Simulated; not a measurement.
# Timings for C2H7S: PBE, CCSD(T) and more

C2H7S (SMILES CC[SH2+]) has 10 atoms, and is taken here with a charge of +1 and with spin multiplicity 1. A run at the CCSD(T)/def2-TZVPP level (202 basis functions) needed 66 s, on 2 threads of an Intel Xeon Platinum 8259CL (Cascade Lake). Every run below took under five minutes.

Neighbour distances: C–S 1.83 Å, C–C 1.51 Å, S–H 1.35 Å, C–H 1.09 Å. Single points, computed with an electronic-structure code. Settings: def2-TZVPP (202 functions). Each run used 2 threads of an Intel Xeon Platinum 8259CL (Cascade Lake).
- PBE-D4: 4.3 s; energy −478.08478 hartree
- r²SCAN-D4: 7.5 s; energy −478.29097 hartree
- B3LYP-D4: 5.0 s; energy −478.40306 hartree
- PBE0-D4: 5.5 s; energy −478.13457 hartree, HOMO–LUMO gap 9.33 eV
- ωB97M-V: 13 s; energy −478.28712 hartree
- CCSD(T) (7 frozen orbitals): 66 s; energy −477.71855 hartree, correlation energy −0.60116 hartree

On like hardware and at like settings, r²SCAN-D4 took about 1.8 times as long as PBE-D4, ωB97M-V about 3.0 times and CCSD(T) about 15 times.

The CCSD(T) run was launched with `dft run in.yaml --threads 2 --pin off --events-out ev --progress --plain --max-ram 4352MiB`.

Times are wall-clock times, each measured once on a host shared with other jobs, which makes it rough. The times of the program are those of a development build of December 2026. Unless noted, its times include a search for a lower state from other starts. Results belong to these settings; their convergence is not shown here.
